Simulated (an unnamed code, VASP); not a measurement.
How long does r²SCAN take for BeTeSe3?

The system is a crystal of composition BeTeSe3. A relaxation of cell and atoms at the r²SCAN+rVV10 level (5 atoms, 4×4×4 k mesh) finished in 10 min in VASP, with 1 MPI rank on an AMD EPYC (Zen 5).

Starting cell: 5 atoms, space group Pm-3m, edges of 5.263 Å, angles of 90°, 29.16 Å³ per atom. Relaxation of cell and atoms, run with VASP 6.6.1. Settings: plane waves to 660 eV with PAW (Be, Se, Te); a 4×4×4 k mesh; no spin polarisation. r²SCAN+rVV10 took 10 min with 1 MPI rank on an AMD EPYC (Zen 5). Result: relaxed volume 29.71 Å³/atom, no gap.

The time of r²SCAN+rVV10 includes a first relaxation with PBE, which took 78 s.

Starting cell: 5 atoms, space group Pm-3m, edges of 5.126 Å, angles of 90°, 26.94 Å³ per atom. Relaxation of cell and atoms, run with the unnamed code. Settings: plane waves to 420 eV with PAW; a 4×4×4 k mesh; no spin polarisation; PBEsol. Result: relaxed volume 29.16 Å³/atom, no gap.

Each step of the r²SCAN+rVV10 run was launched with:
    mpirun -np 1 vasp_std > vasp.out

Each time is the wall time of a single run on a host shared with other jobs, which makes it rough. The unnamed code was a development build of December 2026. Results belong to these settings; their convergence is not shown here.
